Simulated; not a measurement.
# C8H7Al: results and run times by method

C8H7Al (SMILES C#Cc1ccc[c]([AlH2])c1) has 16 atoms, and is taken here as neutral and with spin multiplicity 1. A run at the CCSD(T)/def2-SVP level (165 basis functions) finished in 48 s, on 4 threads of an Arm Neoverse V2. Every run below took under a minute.

Neighbour distances: Al–C 1.95 Å, C–C 1.21 to 1.43 Å, Al–H 1.59 Å, C–H 1.07 to 1.09 Å. Single points, computed with an electronic-structure code. Hardware for each run: 4 threads of an Arm Neoverse V2.

| Method | Basis | Energy (hartree) | Correlation energy (hartree) | Wall time | Notes |
| --- | --- | --- | --- | --- | --- |
| MP2 | def2-TZVPP (388 functions) | −550.29482 | −1.31495 | 14 s | 13 frozen orbitals |
| CCSD(T) | def2-SVP (165 functions) | −549.75441 | −1.19112 | 48 s | 13 frozen orbitals |

No cost ratio is given, since the runs differ in settings.

Another geometry was used too. Neighbour distances: Al–C 1.98 Å, C–C 1.20 to 1.42 Å, Al–H 1.55 Å, C–H 1.05 to 1.09 Å. Single point, computed with an electronic-structure code. Settings: def2-SVP (165 functions); no search from other starts. r²SCAN-D4 took 2.3 s on 4 threads of an Arm Neoverse V2. Result: energy −550.89301 hartree.

The CCSD(T)/def2-SVP run was launched with `dft run input.yaml --threads 4 --pin off --max-ram 7830MiB --events-out events.jsonl --progress --plain --runs-dir runs`.

Times are wall-clock times, each measured once on a host shared with other jobs, which makes it rough. The program was a development build of December 2026, and later builds may differ in speed. Unless noted, its times include a search for a lower state from other starts. The results hold for the settings shown, and need not be converged.
